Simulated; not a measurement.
# Timings for C4H9NOSi: r²SCAN, CCSD(T) and more

C4H9NOSi (SMILES C=C1CCN[SiH2]O1) has 16 atoms, and is taken here as neutral and with spin multiplicity 1. A run at the CCSD(T)/def2-SVP level (147 basis functions) took 33 s, on 4 threads of an Arm Neoverse V1. Every run below took under a minute.

Neighbour distances include: Si–O 1.69 Å, Si–N 1.74 Å, C–O 1.38 Å, C–N 1.46 Å. Single points, run with an electronic-structure code. Each one ran with 4 threads of an Arm Neoverse V1.
- MP2 (def2-TZVPP, 354 functions; 11 frozen orbitals): 11 s; energy −576.34159 hartree, correlation energy −1.21992 hartree
- CCSD(T) (def2-SVP, 147 functions; 11 frozen orbitals): 33 s; energy −575.77107 hartree, correlation energy −1.08516 hartree

No ratio is drawn from the two times, since the runs differ in settings.

Another geometry was used too. Neighbour distances include: Si–O 1.63 Å, Si–N 1.72 Å, C–O 1.35 Å, C–N 1.45 Å. Single point, computed with an electronic-structure code. Settings: def2-SVP (147 functions); no search from other starts. r²SCAN-D4 took 2.1 s on 4 threads of an Arm Neoverse V1. Result: energy −576.84309 hartree.

The CCSD(T)/def2-SVP run was launched with `dft run input.yaml --threads 4 --pin off --max-ram 7830MiB --events-out events.jsonl --progress --plain --runs-dir runs`.

Each time is the wall time of a single run on a shared host, where other jobs can slow it. The program was a development build of December 2026, and later builds may differ in speed. Unless noted, its times include a search for a lower state from other starts. The results hold for the settings shown, and need not be converged.
